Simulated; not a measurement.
# TaFe2: results and run times by method

The system is a crystal of composition TaFe2. A relaxation of cell and atoms at the r²SCAN level (12 atoms, 9×9×6 k mesh) needed 6.0 min, on 4 threads of an Intel Xeon at 2.7 GHz.

Starting cell: 12 atoms, space group P6_3/mmc, edges of 4.865, 4.865 and 7.906 Å, angles of 90°, 90° and 120°, 13.50 Å³ per atom. Relaxations of cell and atoms, run with an electronic-structure code. Further output: populations. Settings: spin-polarised. Hardware for each run: 4 threads of an Intel Xeon at 2.7 GHz.
- PBE (plane waves to 420 eV with PAW; 9×9×6 mesh; also fields on a grid): 6.3 min; relaxed volume 12.98 Å³/atom, no gap, net moment 8.65 μB
- PBEsol (plane waves to 420 eV with PAW; 6×6×4 mesh): 2.4 min; relaxed volume 12.32 Å³/atom, no gap, net moment 1.72 μB
- r²SCAN (plane waves to 500 eV with PAW; 9×9×6 mesh): 6.0 min; relaxed volume 13.50 Å³/atom, no gap, net moment 17.25 μB

No ratio to PBE is drawn for r²SCAN, since the runs differ in settings.

The r²SCAN run was launched with `dft run input.yaml --threads 4 --pin off --max-ram 10240MiB --backend cpu --events-out ev --progress --plain --runs-dir out`.

Times are wall-clock times, each measured once on a host shared with other jobs, which makes it rough. The times of the program are those of a development build of December 2026. With spin, its times can include a search for a lower state. Some runs may not have reached the lowest state. The results hold for the settings shown, and need not be converged.
